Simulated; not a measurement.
# How long does CCSD(T) take for C4H9FO2Si?

C4H9FO2Si (SMILES CO[SiH](F)CC(C)=O) has 17 atoms, and is taken here as neutral and with spin multiplicity 1. A run at the CCSD(T)/def2-SVP level (161 basis functions) took 57 s, on 4 threads of an Arm Neoverse V2. Every run below took under a minute.

Neighbour distances include: Si–F 1.63 Å, Si–O 1.65 Å, Si–C 1.87 Å, C–O 1.21 to 1.41 Å. Single points, computed with an electronic-structure code. Hardware for each run: 4 threads of an Arm Neoverse V2.

| Method | Basis | Energy (hartree) | Correlation energy (hartree) | Wall time | Notes |
| --- | --- | --- | --- | --- | --- |
| MP2 | def2-TZVPP (385 functions) | −696.62330 | −1.50661 | 11 s | 12 frozen orbitals |
| CCSD(T) | def2-SVP (161 functions) | −695.81185 | −1.29396 | 57 s | 12 frozen orbitals |

No cost ratio is given, since the runs differ in settings.

Another geometry was used too. Neighbour distances include: Si–F 1.62 Å, Si–O 1.61 Å, Si–C 1.90 Å, C–O 1.21 to 1.40 Å. Single point, computed with an electronic-structure code. Settings: def2-SVP (161 functions); no search from other starts. r²SCAN-D4 took 2.0 s on 4 threads of an Arm Neoverse V2. Result: energy −697.08829 hartree.

The CCSD(T)/def2-SVP run was launched with `dft run input.yaml --threads 4 --pin off --max-ram 7830MiB --events-out events.jsonl --progress --plain --runs-dir runs`.

Times are wall-clock times, each measured once on a host shared with other jobs, which makes it rough. The program was a development build of December 2026, and later builds may differ in speed. Unless noted, its times include a search for a lower state from other starts. The results hold for the settings shown, and need not be converged.
